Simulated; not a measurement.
CH7N2Y at 2 levels of theory: results, times and hardware

CH7N2Y has 11 atoms, and is taken here with a charge of +1 and with spin multiplicity 2. A run at the PBE0/def2-TZVPD level (214 basis functions) finished in 22 s, on 2 threads of an Intel Xeon Platinum 8259CL (Cascade Lake). Every run below took under a minute.

Neighbour distances: Y–N 2.14 Å, Y–C 2.38 Å, N–H 1.01 Å, C–H 1.10 Å. Single point, computed with an electronic-structure code. Settings: cc-pVTZ-DK (265 functions); restricted open-shell. revPBE0-D3(BJ) took 45 s on 4 threads of an Arm Neoverse V1. Result: energy −3536.48174 hartree.

Another geometry was used too. Neighbour distances: Y–N 2.14 Å, Y–C 2.38 Å, N–H 1.02 Å, C–H 1.11 Å. Single point, run with an electronic-structure code. Settings: def2-TZVPD (214 functions); unrestricted; core potential. PBE0 took 22 s on 2 threads of an Intel Xeon Platinum 8259CL (Cascade Lake). Result: energy −189.77382 hartree.

The PBE0/def2-TZVPD run was launched with:
    dft run input.yaml --threads 2 --pin off --max-ram 5220MiB --events-out events.jsonl --progress --plain --runs-dir runs

Times are wall-clock times, each measured once on a shared host, where other jobs can slow it. The times of the program are those of a development build of December 2026. Unless noted, its times include a search for a lower state from other starts. The results hold for the settings shown, and need not be converged.
